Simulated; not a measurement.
# What LDA and r²SCAN cost for Ga2Al2AsN3

The system is a crystal of composition Ga2Al2AsN3. A relaxation of cell and atoms at the r²SCAN level (16 atoms, 6×6×6 k mesh) finished in 8.0 min, on 2 threads of an Arm Neoverse V2. Every run below took under ten minutes.

Starting cell: 16 atoms, space group P3m1, edges of 5.467, 6.715 and 6.715 Å, angles of 120°, 90° and 90°, 13.34 Å³ per atom. Relaxation of cell and atoms, run with an electronic-structure code. Settings: plane waves to 500 eV with PAW; a 6×6×6 k mesh; no spin polarisation. r²SCAN took 8.0 min on 2 threads of an Arm Neoverse V2. Result: relaxed volume 13.30 Å³/atom, gap 1.32 eV.

Starting cell: 16 atoms, space group Cm, edges of 5.420, 6.659 and 6.659 Å, angles of 120°, 90° and 90°, 13.01 Å³ per atom. Relaxation of cell and atoms, run with an electronic-structure code. Settings: plane waves to 420 eV with PAW; a 6×6×6 k mesh; no spin polarisation. LDA took 8.2 min on 2 threads of an Arm Neoverse V2. Result: relaxed volume 12.89 Å³/atom, gap 0.78 eV.

The r²SCAN run was launched with `dft run input.yaml --threads 2 --pin off --max-ram 5120MiB --backend cpu --events-out ev --progress --plain --runs-dir out`.

Each time is the wall time of a single run on a host shared with other jobs, which makes it rough. The program was a development build of December 2026, and later builds may differ in speed. Gaps are read on the k mesh, which can miss the band edges. Results belong to these settings; their convergence is not shown here.
